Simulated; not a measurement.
# Timings for NbSiO4: PBE and r²SCAN

The system is a crystal of composition NbSiO4. A run at the r²SCAN level (12 atoms, 6×8×8 k mesh) finished in 13 min, on 1 thread of an AMD EPYC (Zen 3).

Cell: 12 atoms, space group Amm2, edges of 6.046, 5.022 and 5.022 Å, angles of 69.6°, 90° and 90°, 11.91 Å³ per atom. Single points, computed with an electronic-structure code. Settings: a 6×8×8 k mesh; no spin polarisation. Hardware for each run: 1 thread of an AMD EPYC (Zen 3).

| Method | Basis | Gap (eV) | Pressure (GPa) | Largest force (eV/Å) | Wall time | Notes |
| --- | --- | --- | --- | --- | --- | --- |
| PBE | PAW, 420 eV | 0.49 | – | – | 1.8 min | started from an earlier run; also analysis of states |
| r²SCAN | PAW, 500 eV | 0.79 | −5.2 | 0.379 | 13 min | also forces, stress, bands on a path, DOS, populations and fields on a grid |

No cost ratio is given, since the runs differ in settings.

The r²SCAN run was launched with `dft run input.yaml --threads 1 --pin off --max-ram 2560MiB --backend cpu --events-out ev --progress --plain --runs-dir out`.

Each time is the wall time of a single run on a host shared with other jobs, which makes it rough. The times of the program are those of a development build of December 2026. Gaps are read on the k mesh, which can miss the band edges. The results hold for the settings shown, and need not be converged.
